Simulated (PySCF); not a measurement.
# The cost of calculations on C2H7AsOSi

C2H7AsOSi (SMILES O=C([SiH3])C[AsH2]) has 12 atoms, and is taken here as neutral and with spin multiplicity 1. A run at the MP2/def2-SVP level (127 basis functions) finished in 62 s in PySCF, on 1 thread of an Intel Xeon at 2.7 GHz.

Neighbour distances include: C–As 1.99 Å, Si–C 1.92 Å, C–O 1.22 Å, C–C 1.49 Å. Single points with forces, run with PySCF 2.14.0. Each run used 1 thread of an Intel Xeon at 2.7 GHz.
- BP86 (cc-pVDZ, 122 functions): 88 s; energy −2681.25221 hartree, HOMO–LUMO gap 3.07 eV, dipole 1.83 D
- HF (def2-SVP, 127 functions): 26 s; energy −2677.28303 hartree, HOMO–LUMO gap 12.71 eV, dipole 2.53 D
- B3LYP (6-31G*, 113 functions; Cartesian functions): 81 s; energy −2680.73757 hartree, HOMO–LUMO gap 5.11 eV, dipole 2.04 D
- PBE0 (def2-SVP, 127 functions): 84 s; energy −2679.92492 hartree, HOMO–LUMO gap 5.53 eV, dipole 2.06 D
- MP2 (def2-SVP, 127 functions; 17 frozen orbitals): 62 s; energy −2678.07641 hartree, correlation energy −0.79338 hartree

With matching settings and hardware, MP2/def2-SVP took about 0.74 times as long as PBE0/def2-SVP. A ratio under one can come from fewer iterations or a quieter host.

The MP2/def2-SVP run was launched with `OMP_NUM_THREADS=1 python input.py`.

Each time is the wall time of a single run on a shared host, where other jobs can slow it. Results belong to these settings; their convergence is not shown here.
